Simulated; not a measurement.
# The cost of calculations on C3H8Se2Si

C3H8Se2Si (SMILES C=CC[Se][SiH2][SeH]) has 14 atoms, and is taken here as neutral and with spin multiplicity 1. A run at the CCSD(T)/def2-SVP level (164 basis functions) needed 83 s, on 4 threads of an Arm Neoverse V1. Every run below took under five minutes.

Neighbour distances include: Si–Se 2.28 to 2.30 Å, C–Se 2.01 Å, C–C 1.34 to 1.49 Å, Se–H 1.48 Å. Single points, run with an electronic-structure code. Hardware for each run: 4 threads of an Arm Neoverse V1.
- MP2 (def2-TZVPP, 343 functions; 26 frozen orbitals): 20 s; energy −5208.13521 hartree, correlation energy −1.17056 hartree
- CCSD(T) (def2-SVP, 164 functions; 26 frozen orbitals): 83 s; energy −5207.20695 hartree, correlation energy −1.07138 hartree

No cost ratio is given, since the runs differ in settings.

Another geometry was used too. Neighbour distances include: Si–Se 2.28 to 2.30 Å, C–Se 2.01 Å, C–C 1.32 to 1.48 Å, Se–H 1.44 Å. Single point, run with an electronic-structure code. Settings: def2-SVP (164 functions); no search from other starts. r²SCAN-D4 took 3.6 s on 4 threads of an Arm Neoverse V1. Result: energy −5210.88229 hartree.

The CCSD(T)/def2-SVP run was launched with `dft run input.yaml --threads 4 --pin off --max-ram 7830MiB --events-out events.jsonl --progress --plain --runs-dir runs`.

Each time is the wall time of a single run on a shared host, where other jobs can slow it. The times of the program are those of a development build of December 2026. Unless noted, its times include a search for a lower state from other starts. Results belong to these settings; their convergence is not shown here.
